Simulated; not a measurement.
C3H6Si at 11 levels of theory: results, times and hardware

C3H6Si (SMILES CC#C[SiH3]) has 10 atoms, and is taken here as neutral and with spin multiplicity 1. A run at the CCSD(T)/def2-TZVPP level (219 basis functions) finished in 90 s, on 2 threads of an Arm Neoverse V1.

Neighbour distances: Si–C 1.81 Å, C–C 1.21 to 1.45 Å, Si–H 1.48 Å, C–H 1.09 Å. Single points, run with an electronic-structure code. Each one ran with 2 threads of an Arm Neoverse V1.

Method      Basis                       Energy (hartree)  Correlation energy (hartree)  HOMO–LUMO gap (eV)  Dipole (D)  Wall time  Notes
LDA         def2-TZVPP (219 functions)  −405.12773        –                             5.79                –           1.4 s
BLYP-D4     def2-TZVPP (219 functions)  −407.37185        –                             5.84                –           2.4 s
B97M-V      def2-TZVPP (219 functions)  −407.34660        –                             6.32                –           12 s
r²SCAN-D4   def2-TZVPP (219 functions)  −407.31463        –                             6.33                1.76        5.5 s      also forces
HSE06-D4    def2-TZVPP (219 functions)  −407.13290        –                             7.19                –           3.3 s
PBE0-D4     def2-TZVPP (219 functions)  −407.14719        –                             7.97                –           3.3 s
r²SCANh-D4  def2-TZVPP (219 functions)  −407.30776        –                             7.11                –           5.5 s
PBE-QIDH    def2-TZVPP (219 functions)  −407.03912        –                             –                   –           6.5 s      8 frozen orbitals
MP2         def2-QZVPP (421 functions)  −406.69191        −0.64005                      –                   –           25 s       8 frozen orbitals
RPA@PBE     def2-TZVPP (219 functions)  −407.02684        −1.03338                      –                   –           5.5 s      8 frozen orbitals
CCSD(T)     def2-TZVPP (219 functions)  −406.70686        −0.66904                      –                   –           90 s       8 frozen orbitals

With matching settings and hardware, PBE-QIDH/def2-TZVPP took about 4.5 times as long as LDA/def2-TZVPP, RPA@PBE/def2-TZVPP about 3.8 times and CCSD(T)/def2-TZVPP about 62 times. No ratio to LDA/def2-TZVPP is drawn for r²SCAN-D4/def2-TZVPP or MP2/def2-QZVPP, since the runs differ in settings.

The CCSD(T)/def2-TZVPP run was launched with:
    dft run in.yaml --threads 2 --pin off --events-out ev --progress --plain --max-ram 4352MiB

Each time is the wall time of a single run on a host shared with other jobs, which makes it rough. The times of the program are those of a development build of December 2026. Unless noted, its times include a search for a lower state from other starts. The results hold for the settings shown, and need not be converged.
